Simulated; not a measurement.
# How long does r²SCAN take for C4H6B2O?

C4H6B2O (SMILES BC1=C(O)C=CB1) has 13 atoms, and is taken here as neutral and with spin multiplicity 1. A run at the r²SCAN-D4/def2-SVP level (128 basis functions) took 1.3 s, on 2 threads of an Intel Xeon 6975P-C (Granite Rapids). Every run below took under ten seconds.

Neighbour distances include: C–O 1.33 Å, C–C 1.33 to 1.49 Å, B–C 1.53 to 1.59 Å, O–H 0.97 Å. Single points, run with an electronic-structure code. Each run used 2 threads of an Intel Xeon 6975P-C (Granite Rapids).

| Method | Basis | Energy (hartree) | HOMO–LUMO gap (eV) | Wall time | Notes |
| --- | --- | --- | --- | --- | --- |
| r²SCAN-D4 | def2-SVP (128 functions) | −280.51375 | 2.16 | 1.3 s | no search from other starts |
| HF | STO-3G (41 functions) | −275.62628 | – | 0.18 s |  |

No ratio is drawn from the two times, since the runs differ in settings.

The r²SCAN-D4/def2-SVP run was launched with `dft run input.yaml --threads 2 --pin off --max-ram 5220MiB --events-out events.jsonl --progress --plain --runs-dir runs`.

Each time is the wall time of a single run on a host shared with other jobs, which makes it rough. The times of the program are those of a development build of December 2026. Unless noted, its times include a search for a lower state from other starts. The results hold for the settings shown, and need not be converged.
